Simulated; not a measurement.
# Timings for Ag3BiAs: PBE and r²SCAN

The system is a crystal of composition Ag3BiAs. A run at the r²SCAN level (5 atoms, 10×10×10 k mesh) took 32 s, on 1 thread of an AMD EPYC 9R45 (Zen 5). Every run below took under five minutes.

Cell: 5 atoms, space group I4mm, edges of 6.676 Å, angles of 141°, 141° and 56.3°, 23.35 Å³ per atom. Single points with forces and stress, computed with an electronic-structure code. Settings: a 10×10×10 k mesh; no spin polarisation. Each run used 1 thread of an AMD EPYC 9R45 (Zen 5).
- PBE (plane waves to 420 eV with PAW; also bands on a path, DOS, Bader charges, populations and fields on a grid): 75 s; no gap, pressure 0.0 GPa, largest force 0.001 eV/Å
- r²SCAN (plane waves to 500 eV with PAW): 32 s; no gap, pressure −1.9 GPa, largest force 0.238 eV/Å

No ratio is drawn from the two times, since the runs differ in settings.

The r²SCAN run was launched with `dft run input.yaml --threads 1 --pin off --max-ram 2560MiB --backend cpu --events-out ev --progress --plain --runs-dir out`.

Each time is the wall time of a single run on a shared host, where other jobs can slow it. The times of the program are those of a development build of December 2026. The results hold for the settings shown, and need not be converged.
